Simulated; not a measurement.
# Timings for C2H7BGa: HF and r²SCAN

C2H7BGa (SMILES [BH2][Ga+][CH2]C) has 11 atoms, and is taken here with a charge of +1 and with spin multiplicity 1. A run at the r²SCAN-D4/def2-SVP level (109 basis functions) took 2.0 s, on 2 threads of an Arm Neoverse V2.

Neighbour distances include: Ga–C 2.10 Å, Ga–B 2.21 Å, C–C 1.53 Å, C–H 1.09 to 1.10 Å. Single points, run with an electronic-structure code. Each one ran with 2 threads of an Arm Neoverse V2.

| Method | Basis | Energy (hartree) | Wall time | Notes |
| --- | --- | --- | --- | --- |
| r²SCAN-D4 | def2-SVP (109 functions) | −2029.40105 | 2.0 s | no search from other starts |
| HF | STO-3G (40 functions) | −2003.90046 | 0.30 s |  |

No ratio is drawn from the two times, since the runs differ in settings.

The r²SCAN-D4/def2-SVP run was launched with `dft run input.yaml --threads 2 --pin off --max-ram 4350MiB --events-out events.jsonl --progress --plain --runs-dir runs`.

Each time is the wall time of a single run on a host shared with other jobs, which makes it rough. The program was a development build of December 2026, and later builds may differ in speed. Unless noted, its times include a search for a lower state from other starts. Results belong to these settings; their convergence is not shown here.
